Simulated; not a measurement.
# CH8AlNSi: results and run times by method

CH8AlNSi (SMILES C[SiH](N)[AlH2]) has 12 atoms, and is taken here as neutral and with spin multiplicity 1. A run at the CCSD(T)/def2-TZVPP level (258 basis functions) needed 1.8 min, on 4 threads of an Arm Neoverse V1. Every run below took under five minutes.

Neighbour distances include: Al–Si 2.46 Å, Si–N 1.73 Å, Si–C 1.89 Å, Si–H 1.50 Å. Single points, computed with an electronic-structure code. Each run used 4 threads of an Arm Neoverse V1.

| Method | Basis | Energy (hartree) | Correlation energy (hartree) | HOMO–LUMO gap (eV) | Dipole (D) | Wall time | Notes |
| --- | --- | --- | --- | --- | --- | --- | --- |
| PBE-D4 | def2-TZVPP (258 functions) | −629.24687 | – | 3.05 | 1.67 | 2.6 s | also forces |
| r²SCAN-D4 | def2-TZVPP (258 functions) | −629.54996 | – | 3.56 | 1.68 | 5.5 s | also forces |
| PBE0-D4 | def2-TZVPP (258 functions) | −629.31449 | – | 5.01 | – | 3.0 s |  |
| ωB97M-V | def2-TZVPP (258 functions) | −629.56285 | – | 8.69 | 1.60 | 13 s | also forces |
| ωB97X-V | def2-TZVPP (258 functions) | −629.54867 | – | 9.19 | – | 8.5 s |  |
| B2PLYP | def2-TZVPP (258 functions) | −629.33618 | – | – | – | 5.5 s | 12 frozen orbitals |
| MP2 | def2-QZVPP (494 functions) | −628.56434 | −0.64274 | – | – | 22 s | 12 frozen orbitals |
| CCSD(T) | def2-TZVPP (258 functions) | −628.57941 | −0.67884 | – | – | 1.8 min | 12 frozen orbitals |

On like hardware and at like settings, r²SCAN-D4/def2-TZVPP took about 2.1 times as long as PBE-D4/def2-TZVPP, and ωB97M-V/def2-TZVPP about 4.8 times. No ratio to PBE-D4/def2-TZVPP is drawn for the other higher levels, since the runs differ in settings.

The CCSD(T)/def2-TZVPP run was launched with `dft run in.yaml --threads 4 --pin off --events-out ev --progress --plain --max-ram 10444MiB`.

Each time is the wall time of a single run on a shared host, where other jobs can slow it. The times of the program are those of a development build of December 2026. Unless noted, its times include a search for a lower state from other starts. Results belong to these settings; their convergence is not shown here.
